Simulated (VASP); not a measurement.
# CmPb: results and run times by method

The system is a crystal of composition CmPb. A run at the r²SCAN level (4 atoms, 10×10×5 k mesh) needed 69 min in VASP, with 1 MPI rank on an Intel Xeon.

Cell: 4 atoms, space group Pm-3m, edges of 5.506, 5.506 and 7.787 Å, angles of 45°, 45° and 60°, 29.51 Å³ per atom. Single point with populations, run with VASP 6.6.1. Settings: plane waves to 800 eV with PAW (Cm, Pb_d); a 10×10×5 k mesh; spin-polarised. r²SCAN took 69 min with 1 MPI rank on an Intel Xeon. Result: no gap, pressure 0.1 GPa.

The time of r²SCAN includes a first step with PBE, which took 31 min.

Another cell: 2 atoms, space group Pm-3m, edges of 4.005 Å, angles of 90°, 32.12 Å³ per atom. Single point with populations and fields on a grid, run with VASP 6.6.1. Settings: plane waves to 500 eV with PAW (Cm, Pb_d); an 8×8×8 k mesh; spin-polarised. PBEsol took 4.6 min with 1 MPI rank on an AMD EPYC (Zen 4). Result: no gap, pressure −6.1 GPa, net moment 7.11 μB.

Each step of the r²SCAN run was launched with `mpirun -np 1 vasp_std > vasp.out`.

Times are wall-clock times, each measured once on a host shared with other jobs, which makes it rough. Some runs may not have reached the lowest state. The results hold for the settings shown, and need not be converged.
